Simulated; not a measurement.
# What r²SCAN and CCSD(T) cost for C6H2I2OS

C6H2I2OS (SMILES Ic1cc2scc(I)c2o1) has 12 atoms, and is taken here as neutral and with spin multiplicity 1. A run at the CCSD(T)/def2-SVP level (178 basis functions) took 67 s, on 8 threads of an Intel Xeon Platinum 8259CL (Cascade Lake).

Neighbour distances include: C–I 2.06 to 2.08 Å, C–S 1.72 to 1.74 Å, C–O 1.35 to 1.36 Å, C–C 1.37 to 1.43 Å. Single points, run with an electronic-structure code. Settings: core potential.

| Method | Basis | Energy (hartree) | Correlation energy (hartree) | Wall time | Hardware | Notes |
| --- | --- | --- | --- | --- | --- | --- |
| PBE0-D4 | def2-TZVP (366 functions) | −1298.32107 | – | 6.9 s | 8 threads, Arm Neoverse V2 |  |
| MP2 | def2-TZVPP (387 functions) | −1296.47934 | −2.33575 | 9.0 s | 8 threads, Intel Xeon Platinum 8259CL (Cascade Lake) | 20 frozen orbitals; no search from other starts |
| CCSD(T) | def2-SVP (178 functions) | −1295.05291 | −1.41702 | 67 s | 8 threads, Intel Xeon Platinum 8259CL (Cascade Lake) | 20 frozen orbitals; no search from other starts |

No ratio to PBE0-D4/def2-TZVP is drawn for MP2/def2-TZVPP or CCSD(T)/def2-SVP, since the runs differ in hardware and settings.

Another geometry was used too. Neighbour distances include: C–I 2.07 to 2.09 Å, C–S 1.72 to 1.73 Å, C–O 1.34 to 1.35 Å, C–C 1.36 to 1.41 Å. Single point, computed with an electronic-structure code. Settings: def2-SVP (178 functions); no search from other starts; core potential. r²SCAN-D4 took 2.2 s on 8 threads of an Arm Neoverse V2. Result: energy −1298.30814 hartree, HOMO–LUMO gap 3.77 eV.

The CCSD(T)/def2-SVP run was launched with `dft run input.yaml --threads 8 --pin off --max-ram 27840MiB --events-out events.jsonl --progress --plain --runs-dir runs`.

Times are wall-clock times, each measured once on a host shared with other jobs, which makes it rough. The times of the program are those of a development build of December 2026. Unless noted, its times include a search for a lower state from other starts. Results belong to these settings; their convergence is not shown here.
